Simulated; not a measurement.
Timings for Zr4S8: PBE and r²SCAN

The system is a slab of composition Zr4S8. A run at the r²SCAN+rVV10 level (12 atoms, 6×6×1 k mesh) finished in 13 s, on one NVIDIA H100 GPU and 2 threads of an AMD EPYC 7R13 (Zen 3). Every run below took under a minute.

Cell: 12 atoms, edges of 7.278, 7.278 and 24.500 Å, angles of 90°, 90° and 120°. Single points with forces, computed with an electronic-structure code. Settings: a 6×6×1 k mesh; no spin polarisation.

Method        Basis                         Gap (eV)  Largest force (eV/Å)  Wall time  Hardware                                            Notes
PBE           PAW (an earlier set), 420 eV  1.08      0.158                 45 s       6 threads, AMD EPYC 7R43 (Zen 3)                    also fields on a grid
r²SCAN+rVV10  PAW (an earlier set), 500 eV  1.40      0.078                 13 s       1 × NVIDIA H100 + 2 threads, AMD EPYC 7R13 (Zen 3)

No ratio is drawn from the two times, since the runs differ in hardware and settings.

Times are wall-clock times, each measured once on a host shared with other jobs, which makes it rough. Other jobs may have used the GPU too. The program was a development build of December 2026, and later builds may differ in speed. Gaps lie between the cell's highest filled and lowest empty level on the k mesh. The results hold for the settings shown, and need not be converged.
